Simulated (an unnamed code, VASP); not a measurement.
# Ga5Al7P12: results and run times by method

The system is an interface cell of composition Ga5Al7P12. A run at the HSE06 level (24 atoms, 4×4×1 k mesh) needed 32 s in the unnamed code, on one NVIDIA H100 GPU and 4 threads of an AMD EPYC 7R13 (Zen 3).

Cell: 24 atoms, edges of 3.868, 3.868 and 32.656 Å, angles of 90°. Single points with forces, populations and analysis of states, run with the unnamed code. Settings: a 4×4×1 k mesh; no spin polarisation. Each one ran with one NVIDIA H100 GPU and 4 threads of an AMD EPYC 7R13 (Zen 3).

| Method | Basis | Gap (eV) | Largest force (eV/Å) | Wall time | Notes |
| --- | --- | --- | --- | --- | --- |
| r²SCAN | PAW, 500 eV | 1.63 | 0.042 | 10 s |  |
| HSE06 | PAW, 420 eV | 2.02 | 0.085 | 32 s | also fields on a grid |

No ratio is drawn from the two times, since the runs differ in settings.

The cell is the same as above. Single points with forces and stress, computed with VASP 6.6.1. Settings: no spin polarisation.

| Method | Basis | k mesh | Gap (eV) | Largest force (eV/Å) | Hardware |
| --- | --- | --- | --- | --- | --- |
| PBEsol | PAW (Al, Ga_d, P), 400 eV | 6×6×1 | 1.21 | 0.015 | 1 MPI rank, Intel Xeon |
| r²SCAN | PAW (Al, Ga_d, P), 440 eV | 4×4×1 | 1.63 | 0.071 | 1 MPI rank, AMD EPYC (Zen 5) |

The HSE06 run was launched with `dft run in.yaml --threads 4 --pin off --max-ram 61750MiB --runs-dir r --events-out ev --progress --plain --backend cuda --devices 0, --max-vram 37GiB`.

Times are wall-clock times, each measured once on a shared host, where other jobs can slow it. Other jobs may have used the GPU too. The unnamed code was a development build of December 2026, and later builds may differ in speed. Gaps lie between the cell's highest filled and lowest empty level on the k mesh. The results hold for the settings shown, and need not be converged.
